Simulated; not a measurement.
# How long does CCSDT(Q) take for BGePH?

BGePH has 4 atoms, and is taken here with a charge of +1 and with spin multiplicity 1. A run at the CCSDT(Q)/cc-pVDZ level (64 basis functions) took 41 s, on 1 thread of an Intel Xeon at 2.5 GHz.

Neighbour distances: Ge–P 2.39 Å, B–Ge 2.04 Å, B–P 1.74 Å, Ge–H 1.57 Å. Single points, run with an electronic-structure code. Settings: cc-pVDZ (64 functions). Hardware for each run: 1 thread of an Intel Xeon at 2.5 GHz.

| Method | Energy (hartree) | Correlation energy (hartree) | Wall time | Notes |
| --- | --- | --- | --- | --- |
| PBE | −2442.85411 | – | 35 s | unrestricted |
| r²SCAN | −2443.30275 | – | 55 s | unrestricted; also forces |
| HF | −2440.94265 | – | 33 s | unrestricted |
| B3LYP | −2443.41830 | – | 20 s | unrestricted |
| BHLYP | −2443.31067 | – | 21 s | unrestricted |
| CAM-B3LYP | −2443.44440 | – | 26 s | unrestricted |
| B2PLYP | −2442.77637 | – | 34 s | 20 frozen orbitals; unrestricted |
| RPA@PBE | −2441.36222 | −0.48080 | 45 s | 20 frozen orbitals; unrestricted |
| MRCISD+Q(8,8) | −2441.24525 | – | 29 s | frozen core |
| CCSD(T) | −2441.24499 | −0.32872 | 13 s | 20 frozen orbitals; also forces |
| CCSDT(Q) | −2441.24844 | −0.33216 | 41 s | 20 frozen orbitals |

On like hardware and at like settings, CCSDT(Q) took about 1.4 times as long as MRCISD+Q(8,8). No ratio to MRCISD+Q(8,8) is drawn for CCSD(T), since the runs differ in settings. ⟨S²⟩ of the unrestricted determinant reaches 1.01, against 0.00 for a pure spin state. CCSDT(Q) lies 3.45 millihartree below CCSD(T). A busy host probably lengthened the run of HF.

The CCSDT(Q) run was launched with `dft run in.yaml --threads 1 --pin off --events-out ev --progress --plain --max-ram 2393MiB`.

Times are wall-clock times, each measured once on a shared host, where other jobs can slow it. The program was a development build of December 2026, and later builds may differ in speed. Unless noted, its times include a search for a lower state from other starts. Results belong to these settings; their convergence is not shown here.
